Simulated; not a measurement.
# Ti2H6O7: results and run times by method

Ti2H6O7 has 15 atoms, and is taken here as neutral and with spin multiplicity 3, which need not be its ground state. A run at the PBE0-D4/def2-TZVP level (343 basis functions) took 37 s, on 4 threads of an Arm Neoverse V1.

Neighbour distances include: Ti–Ti 3.44 Å, Ti–O 1.75 to 2.14 Å, O–O 1.45 Å, Ti–H 1.71 Å. Single points, run with an electronic-structure code. Settings: def2-TZVP (343 functions); unrestricted; no search from other starts. Hardware for each run: 4 threads of an Arm Neoverse V1.
- PBE-D4 (started from an earlier run): 23 s; energy −2228.60612 hartree
- r²SCAN-D4 (started from an earlier run): 37 s; energy −2229.26068 hartree
- PBE0-D4: 37 s; energy −2228.57949 hartree

No ratio to PBE-D4 is drawn for r²SCAN-D4 or PBE0-D4, because of different settings or a start from an earlier run.

The PBE0-D4 run was launched with `dft run in.yaml --threads 4 --pin off --events-out ev --progress --plain --max-ram 4787MiB`.

Times are wall-clock times, each measured once on a shared host, where other jobs can slow it. The program was a development build of December 2026, and later builds may differ in speed. The results hold for the settings shown, and need not be converged.
